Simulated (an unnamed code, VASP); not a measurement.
Timings for MnNi3: PBE, B3LYP and more

The system is a crystal of composition MnNi3. A run at the B3LYP level (4 atoms, 4×4×4 k mesh) took 36 s in the unnamed code, on one NVIDIA H100 GPU and 2 threads of an AMD EPYC 7R13 (Zen 3).

Cell: 4 atoms, space group Pm-3m, edges of 3.593 Å, angles of 90°, 11.60 Å³ per atom. Single points with forces and stress, run with the unnamed code. Settings: spin-polarised.

Method  Basis        k mesh    Gap (eV)  Pressure (GPa)  Net moment (μB)  Wall time  Hardware                                              Notes
LDA     PAW, 420 eV  12×12×12  none      −20.3           4.74             10 s       2 threads, Intel Xeon 6975P-C (Granite Rapids)        also populations
PBE     PAW, 420 eV  12×12×12  none      −3.7            4.97             10 s       2 threads, Intel Xeon 6975P-C (Granite Rapids)        also populations
r²SCAN  PAW, 500 eV  12×12×12  none      −6.4            5.66             2.3 min    1 thread, Arm Neoverse V1                             also populations
HF      PAW, 420 eV  4×4×4     none      46.1            5.56             2.6 min    2 threads, Arm Neoverse V1
B3LYP   PAW, 420 eV  4×4×4     none      3.9             5.53             36 s       1 × NVIDIA H100 + 2 threads, AMD EPYC 7R13 (Zen 3)    also fields on a grid
HSE06   PAW, 420 eV  4×4×4     none      −0.6            5.61             2.9 min    2 threads, Intel Xeon 6975P-C (Granite Rapids)        also bands on a path
PBE0    PAW, 420 eV  4×4×4     none      −1.1            5.81             1.7 min    2 threads, Intel Xeon Platinum 8259CL (Cascade Lake)

No ratio to PBE is drawn for the higher levels, since the runs differ in hardware or settings.

The cell is the same as above. Single points with populations, computed with VASP 6.6.1. Settings: spin-polarised.

Method   Basis                    k mesh  Gap (eV)  Pressure (GPa)  Net moment (μB)  Hardware                                                  Notes
PBE      PAW (Mn_pv, Ni), 520 eV  6×6×6   none      −3.7            4.85             1 MPI rank, Intel Xeon Platinum 8375C (Ice Lake)
r²SCAN   PAW (Mn_pv, Ni), 660 eV  6×6×6   none      −5.6            5.78             1 MPI rank, AMD EPYC (Zen 5)
HF       PAW (Mn_pv, Ni), 520 eV  4×4×4   none      46.3            5.72             4 MPI ranks, Intel Xeon Platinum 8488C (Sapphire Rapids)
r²SCAN0  PAW (Mn_pv, Ni), 580 eV  4×4×4   none      −2.3            5.72             4 MPI ranks, Intel Xeon Platinum 8375C (Ice Lake)         also fields on a grid

The starting cell is the same as above. Relaxations of cell and atoms, computed with the unnamed code. Further output: populations. Settings: spin-polarised.

Method  Basis        k mesh    Relaxed volume (Å³/atom)  Gap (eV)  Net moment (μB)  Wall time  Hardware                                             Notes
PBE     PAW, 420 eV  14×14×14  11.34                     none      4.91             4.6 min    1 thread, Intel Xeon Platinum 8259CL (Cascade Lake)
r²SCAN  PAW, 500 eV  12×12×12  11.18                     none      5.59             9.7 min    1 thread, Arm Neoverse V1                            also fields on a grid

No cost ratio is given, since the runs differ in hardware and settings.

The r²SCAN (unnamed code, relaxation) run was launched with:
    dft run input.yaml --threads 1 --pin off --max-ram 2560MiB --backend cpu --events-out ev --progress --plain --runs-dir out

Times are wall-clock times, each measured once on a host shared with other jobs, which makes it rough. Other jobs may have used the GPU too. The unnamed code was a development build of December 2026, and later builds may differ in speed. With spin, its times can include a search for a lower state. Some runs may not have reached the lowest state. The results hold for the settings shown, and need not be converged.
